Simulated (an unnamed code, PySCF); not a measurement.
# What LDA and CCSD(T) cost for CH3F3Ge

CH3F3Ge (SMILES F[C](F)(F)[GeH3]) has 8 atoms, and is taken here as neutral and with spin multiplicity 1. A run at the CCSD(T)/def2-TZVPP level (214 basis functions) took 2.3 min in the unnamed code, on 4 threads of an Arm Neoverse V2.

Neighbour distances: Ge–C 2.01 Å, C–F 1.34 Å, Ge–H 1.53 Å. Single points, run with the unnamed code. Each one ran with 4 threads of an Arm Neoverse V2.

| Method | Basis | Energy (hartree) | Correlation energy (hartree) | HOMO–LUMO gap (eV) | Dipole (D) | Wall time | Notes |
| --- | --- | --- | --- | --- | --- | --- | --- |
| LDA | def2-TZVPP (214 functions) | −2411.16688 | – | 7.40 | – | 0.80 s |  |
| revPBE-D4 | def2-TZVPP (214 functions) | −2416.32384 | – | 7.51 | – | 1.3 s |  |
| B97M-V | def2-TZVPP (214 functions) | −2416.08862 | – | 8.05 | – | 6.0 s |  |
| r²SCAN-D4 | def2-TZVPP (214 functions) | −2416.43370 | – | 8.13 | 2.03 | 3.3 s | also forces |
| HF | def2-mTZVP (121 functions) | −2413.41465 | – | – | 2.71 | 0.85 s | also forces |
| BHLYP-D4 | def2-TZVPP (214 functions) | −2416.43406 | – | 12.04 | – | 2.3 s |  |
| HSE06-D4 | def2-TZVPP (214 functions) | −2415.98177 | – | 9.01 | – | 2.5 s |  |
| PBE0-D4 | def2-TZVPP (214 functions) | −2415.99556 | – | 9.79 | – | 2.2 s |  |
| B2PLYP | def2-TZVPP (214 functions) | −2416.02135 | – | – | – | 3.8 s | 13 frozen orbitals |
| MP2 | def2-QZVPP (407 functions) | −2415.00637 | −1.51295 | – | – | 14 s | 13 frozen orbitals |
| RPA@PBE | def2-TZVPP (214 functions) | −2415.13715 | −1.78494 | – | – | 3.5 s | 13 frozen orbitals |
| CCSD(T) | def2-TZVPP (214 functions) | −2414.65640 | −1.21983 | – | – | 2.3 min | 13 frozen orbitals |

On like hardware and at like settings, B2PLYP/def2-TZVPP took about 2.9 times as long as revPBE-D4/def2-TZVPP, RPA@PBE/def2-TZVPP about 2.7 times and CCSD(T)/def2-TZVPP about 110 times. No ratio to revPBE-D4/def2-TZVPP is drawn for r²SCAN-D4/def2-TZVPP or MP2/def2-QZVPP, since the runs differ in settings.

Another geometry was used too. Neighbour distances: Ge–C 2.00 Å, C–F 1.34 Å, Ge–H 1.49 Å. Single points, run with PySCF 2.14.0. Hardware for each run: 1 thread of an Intel Xeon Platinum 8488C (Sapphire Rapids).

| Method | Basis | Energy (hartree) | Correlation energy (hartree) | HOMO–LUMO gap (eV) | Dipole (D) | Notes |
| --- | --- | --- | --- | --- | --- | --- |
| TPSS | 3-21G (64 functions) | −2404.49241 | – | 7.51 | 1.85 | also forces |
| HF | def2-SVP (103 functions) | −2412.74926 | – | 16.78 | 2.85 | also forces |
| PBE0 | def2-SVP (103 functions) | −2415.31765 | – | 9.85 | 2.21 | also forces |
| MP2 | cc-pVDZ (98 functions) | −2414.07192 | −0.80741 | – | – | 13 frozen orbitals; also forces |
| CCSD(T) | STO-3G (41 functions) | −2385.21624 | −0.17582 | – | – | 13 frozen orbitals |

The CCSD(T)/def2-TZVPP run was launched with `dft run in.yaml --threads 4 --pin off --events-out ev --progress --plain --max-ram 10444MiB`.

Times are wall-clock times, each measured once on a shared host, where other jobs can slow it. The unnamed code was a development build of December 2026, and later builds may differ in speed. Unless noted, its times include a search for a lower state from other starts. Results belong to these settings; their convergence is not shown here.
